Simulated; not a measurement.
# AlSiNH2ClF at 2 levels of theory: results, times and hardware

AlSiNH2ClF (SMILES [F][Al]([Cl])[N]=[SiH2]) has 7 atoms, and is taken here as neutral and with spin multiplicity 1. A run at the r²SCAN-D4/def2-SVP level (92 basis functions) finished in 3.9 s, on 1 thread of an Intel Xeon at 2.5 GHz (Skylake/Cascade Lake). Every run below took under ten seconds.

Neighbour distances include: Al–Cl 2.02 Å, Al–F 1.66 Å, Si–N 1.61 Å, Al–N 1.77 Å. Single points, run with an electronic-structure code. Each run used 1 thread of an Intel Xeon at 2.5 GHz (Skylake/Cascade Lake).

| Method | Basis | Energy (hartree) | Wall time | Notes |
| --- | --- | --- | --- | --- |
| r²SCAN-D4 | def2-SVP (92 functions) | −1147.48744 | 3.9 s | no search from other starts |
| HF | STO-3G (39 functions) | −1132.22943 | 0.62 s |  |

No cost ratio is given, since the runs differ in settings.

The r²SCAN-D4/def2-SVP run was launched with `dft run input.yaml --threads 1 --pin off --max-ram 2610MiB --events-out events.jsonl --progress --plain --runs-dir runs`.

Times are wall-clock times, each measured once on a shared host, where other jobs can slow it. The times of the program are those of a development build of December 2026. Unless noted, its times include a search for a lower state from other starts. The results hold for the settings shown, and need not be converged.
